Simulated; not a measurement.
# Timings for PtBr4: PBE, B2PLYP and more

PtBr4 has 5 atoms, and is taken here with a charge of −1 and with spin multiplicity 2. A run at the B2PLYP/def2-TZVPPD level took 7.3 min, on 8 threads of an Intel Xeon at 2.5 GHz (Skylake/Cascade Lake).

Neighbour distances: Pt–Br 2.47 Å. Single points, computed with an electronic-structure code. Settings: def2-TZVPPD; unrestricted; core potential. Hardware for each run: 8 threads of an Intel Xeon at 2.5 GHz (Skylake/Cascade Lake).
- PBE-D4: 2.3 min; energy −10414.75418 hartree
- r²SCAN-D4: 4.1 min; energy −10416.23862 hartree
- B3LYP-D4: 8.0 min; energy −10416.39835 hartree
- PBE0-D4: 5.4 min; energy −10415.03800 hartree
- ωB97M-V: 13 min; energy −10415.55373 hartree
- B2PLYP (36 frozen orbitals): 7.3 min; energy −10414.55388 hartree

No ratio to PBE-D4 is drawn for the higher levels, because of searches for a lower state.

The B2PLYP run was launched with `dft run input.yaml --threads 8 --pin off --max-ram 22528MiB --backend cpu --events-out ev --progress --plain --runs-dir out`.

Times are wall-clock times, each measured once on a shared host, where other jobs can slow it. The program was a development build of December 2026, and later builds may differ in speed. Unless noted, its times include a search for a lower state from other starts. The results hold for the settings shown, and need not be converged.
